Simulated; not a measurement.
# What HF and r²SCAN cost for C8H4N2

C8H4N2 (SMILES C#Cc1cc(C#N)ccn1) has 14 atoms, and is taken here as neutral and with spin multiplicity 1. A run at the r²SCAN-D4/def2-SVP level (160 basis functions) took 5.4 s, on 2 threads of an Intel Xeon at 2.5 GHz (Skylake/Cascade Lake). Every run below took under ten seconds.

Neighbour distances: C–N 1.15 to 1.33 Å, C–C 1.20 to 1.42 Å, C–H 1.05 to 1.08 Å. Single points, run with an electronic-structure code. Hardware for each run: 2 threads of an Intel Xeon at 2.5 GHz (Skylake/Cascade Lake).

| Method | Basis | Energy (hartree) | HOMO–LUMO gap (eV) | Wall time | Notes |
| --- | --- | --- | --- | --- | --- |
| r²SCAN-D4 | def2-SVP (160 functions) | −416.11566 | 3.81 | 5.4 s | no search from other starts |
| HF | STO-3G (54 functions) | −408.90821 | – | 1.1 s |  |

No ratio is drawn from the two times, since the runs differ in settings.

The r²SCAN-D4/def2-SVP run was launched with `dft run input.yaml --threads 2 --pin off --max-ram 5220MiB --events-out events.jsonl --progress --plain --runs-dir runs`.

Each time is the wall time of a single run on a shared host, where other jobs can slow it. The times of the program are those of a development build of December 2026. Unless noted, its times include a search for a lower state from other starts. The results hold for the settings shown, and need not be converged.
